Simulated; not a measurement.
The cost of calculations on CH2GaN

CH2GaN has 5 atoms, and is taken here with a charge of +1 and with spin multiplicity 2. A run at the CCSD(T)/def2-TZVPP level (138 basis functions) finished in 42 s, on 4 threads of an Arm Neoverse V2.

Neighbour distances: Ga–C 1.95 Å, C–N 1.15 Å, Ga–H 1.55 Å. Single points, computed with an electronic-structure code. Settings: unrestricted. Each one ran with 4 threads of an Arm Neoverse V2.

Method     Basis                       Energy (hartree)  Correlation energy (hartree)  Wall time  Notes
PBE-D4     def2-TZVPP (138 functions)  −2018.10158       –                             4.4 s
r²SCAN-D4  def2-TZVPP (138 functions)  −2018.43686       –                             7.0 s
B3LYP-D4   def2-TZVPP (138 functions)  −2018.55576       –                             2.6 s
PBE0-D4    def2-TZVPP (138 functions)  −2018.12868       –                             3.1 s
ωB97M-V    def2-TZVPP (138 functions)  −2018.35085       –                             16 s
B2PLYP     def2-TZVPP (138 functions)  −2018.05185       –                             7.5 s      11 frozen orbitals
MP2        def2-QZVPP (263 functions)  −2017.15420       −0.75387                      62 s       11 frozen orbitals
CCSD(T)    def2-TZVPP (138 functions)  −2016.90386       −0.54884                      42 s       11 frozen orbitals

No ratio to PBE-D4/def2-TZVPP is drawn for the higher levels, because of different settings or searches for a lower state. The T1 diagnostic reaches 0.085, so coupled cluster is less dependable here than usual.

The CCSD(T)/def2-TZVPP run was launched with:
    dft run in.yaml --threads 4 --pin off --events-out ev --progress --plain --max-ram 10444MiB

Each time is the wall time of a single run on a shared host, where other jobs can slow it. The program was a development build of December 2026, and later builds may differ in speed. Unless noted, its times include a search for a lower state from other starts. The results hold for the settings shown, and need not be converged.
